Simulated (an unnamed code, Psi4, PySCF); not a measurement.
PO3: results and run times by method

PO3 (SMILES O=P(=O)[O-]) has 4 atoms, and is taken here with a charge of −1 and with spin multiplicity 1.

Neighbour distances: P–O 1.48 Å. Single points, run with the unnamed code. Settings: STO-3G (24 functions). Hardware for each run: 1 thread of an Arm Neoverse V1.

Method    Energy (hartree)  Correlation energy (hartree)  Wall time  Notes
BLYP      −559.64292        –                             1.3 s
PBE       −559.35516        –                             1.3 s
r²SCAN    −559.66856        –                             3.3 s
HF        −558.09494        –                             0.16 s
B3LYP     −559.71788        –                             1.4 s
HSE06     −559.39515        –                             1.6 s
PBE0      −559.40909        –                             1.3 s
B2PLYP    −559.28801        –                             1.8 s      8 frozen orbitals
MP2       −558.27680        −0.18186                      0.20 s     8 frozen orbitals
RPA@PBE   −558.38715        −0.34800                      2.0 s      8 frozen orbitals
CCSD(T)   −558.30335        −0.20841                      0.30 s     8 frozen orbitals
CCSDT     −558.30434        −0.20940                      0.64 s     8 frozen orbitals
CCSDT(Q)  −558.30558        −0.21064                      0.77 s     8 frozen orbitals
CCSDTQ    −558.30517        −0.21023                      22 s       8 frozen orbitals
full CI   −558.30491        –                             17 s       8 frozen orbitals

With matching settings and hardware, B2PLYP took about 1.3 times as long as PBE, RPA@PBE about 1.5 times and full CI about 13 times. No ratio to PBE is drawn for some of the others, because of different settings or a very short run. CCSDTQ lies 1.82 millihartree below CCSD(T).

The geometry is the same as above. Single points, run with Psi4 1.11.

Method  Basis                     Energy (hartree)  Correlation energy (hartree)  HOMO–LUMO gap (eV)  Notes
BLYP    def2-SVPD (93 functions)  −566.88106        –                             4.00                also forces
r²SCAN  def2-SVPD (93 functions)  −566.76845        –                             4.85                also forces
PBE0    def2-SVPD (93 functions)  −566.53308        –                             6.49                also forces
MP2     def2-SVP (60 functions)   −565.78069        −0.65981                      –                   8 frozen orbitals

No ratio to BLYP/def2-SVPD is drawn for r²SCAN/def2-SVPD, PBE0/def2-SVPD or MP2/def2-SVP, because of different hardware or settings or possibly different loads on the hosts.

Neighbour distances: P–O 1.48 Å. NMR calculations, computed with PySCF 2.14.0 (with in-house routines). Settings: pcSseg-1 (75 functions); density fitting. Each run used 1 thread of an Arm Neoverse V1.

Method  HOMO–LUMO gap (eV)  Notes
LDA     4.96                continuum solvent, methanol; also field gradients and a triplet excitation
PBE0    7.50

The MP2/def2-SVP run was launched with:
    python job.py

Times are wall-clock times, each measured once on a shared host, where other jobs can slow it. The unnamed code was a development build of December 2026, and later builds may differ in speed. Unless noted, its times include a search for a lower state from other starts. The results hold for the settings shown, and need not be converged.
